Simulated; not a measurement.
# Si3H10O at 2 levels of theory: results, times and hardware

Si3H10O has 14 atoms, and is taken here as neutral and with spin multiplicity 1. A geometry optimisation at the PBE0/def2-SVP level (118 basis functions) finished in 10 s, on 4 threads of an AMD EPYC 9R45 (Zen 5). Every run below took under a minute.

Neighbour distances at the start: Si–Si 2.35 Å, Si–O 1.67 to 1.68 Å, Si–H 1.49 to 1.50 Å, H–H 0.72 Å. No bond of normal length joins Si3H8O and H2, which come within 2.21 Å. Geometry optimisation, computed with an electronic-structure code. Settings: def2-SVP (118 functions). PBE0 took 10 s on 4 threads of an AMD EPYC 9R45 (Zen 5). Result: energy −948.93954 hartree, dipole 0.59 D.

Neighbour distances at the start: Si–Si 2.26 Å, Si–O 1.67 to 1.68 Å, Si–H 1.50 to 1.51 Å, H–H 0.70 Å. No bond of normal length joins Si3H8O and H2, which come within 2.45 Å. Geometry optimisation, run with an electronic-structure code. Settings: def2-SVP (118 functions). PBE took 35 s on 2 threads of an Arm Neoverse V2. Result: energy −948.83807 hartree, dipole 0.61 D.

The PBE0 run was launched with `dft run input.yaml --threads 4 --pin off --max-ram 5120MiB --backend cpu --events-out ev --progress --plain --runs-dir out`.

Each time is the wall time of a single run on a shared host, where other jobs can slow it. The times of the program are those of a development build of December 2026. Unless noted, its times include a search for a lower state from other starts. The results hold for the settings shown, and need not be converged.
